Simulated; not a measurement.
Timings for ZrNH2: PBE, CCSDT(Q) and more

ZrNH2 has 4 atoms, and is taken here with a charge of +1 and with spin multiplicity 7, which need not be its ground state. A run at the CCSDT(Q)/def2-TZVPP level (115 basis functions) finished in 28 s, on one NVIDIA H100 GPU and 2 threads of an AMD EPYC 7R13 (Zen 3). Every run below took under a minute.

Neighbour distances: Zr–N 2.52 Å, N–H 1.02 Å. Single points, computed with an electronic-structure code. Settings: def2-TZVPP (115 functions); unrestricted; core potential.

Method    Energy (hartree)  Correlation energy (hartree)  Wall time  Hardware                                            Notes
PBE       −102.26981        –                             7.0 s      1 × NVIDIA H100 + 2 threads, AMD EPYC 7R13 (Zen 3)
r²SCAN    −102.33548        –                             9.0 s      1 × NVIDIA H100 + 2 threads, AMD EPYC 7R13 (Zen 3)
HF        −101.62203        –                             14 s       1 thread, AMD EPYC 7R13 (Zen 3)
B3LYP     −102.34303        –                             2.4 s      1 × NVIDIA H100 + 2 threads, AMD EPYC 7R13 (Zen 3)
PBE0      −102.26116        –                             2.0 s      1 × NVIDIA H100 + 2 threads, AMD EPYC 7R13 (Zen 3)
ωB97M-V   −102.21116        –                             4.3 s      1 × NVIDIA H100 + 2 threads, AMD EPYC 7R13 (Zen 3)
B2PLYP    −102.12201        –                             3.4 s      1 × NVIDIA H100 + 2 threads, AMD EPYC 7R13 (Zen 3)  5 frozen orbitals
RPA@PBE   −101.97723        −0.37714                      9.6 s      1 × NVIDIA H100 + 2 threads, AMD EPYC 7R13 (Zen 3)  5 frozen orbitals
CCSD(T)   −101.81927        −0.19724                      11 s       1 × NVIDIA H100 + 2 threads, AMD EPYC 7R13 (Zen 3)  5 frozen orbitals
CCSDT(Q)  −101.82025        −0.19822                      28 s       1 × NVIDIA H100 + 2 threads, AMD EPYC 7R13 (Zen 3)  5 frozen orbitals

No ratio to PBE is drawn for the higher levels, because of searches for a lower state. CCSDT(Q) lies 0.98 millihartree below CCSD(T).

The CCSDT(Q) run was launched with:
    dft run in.yaml --threads 2 --pin off --events-out ev --progress --plain --max-ram 15360MiB --backend cuda --devices 0, --max-vram 18GiB

Times are wall-clock times, each measured once on a shared host, where other jobs can slow it. Other jobs may have used the GPU too. The program was a development build of December 2026, and later builds may differ in speed. Unless noted, its times include a search for a lower state from other starts. Results belong to these settings; their convergence is not shown here.
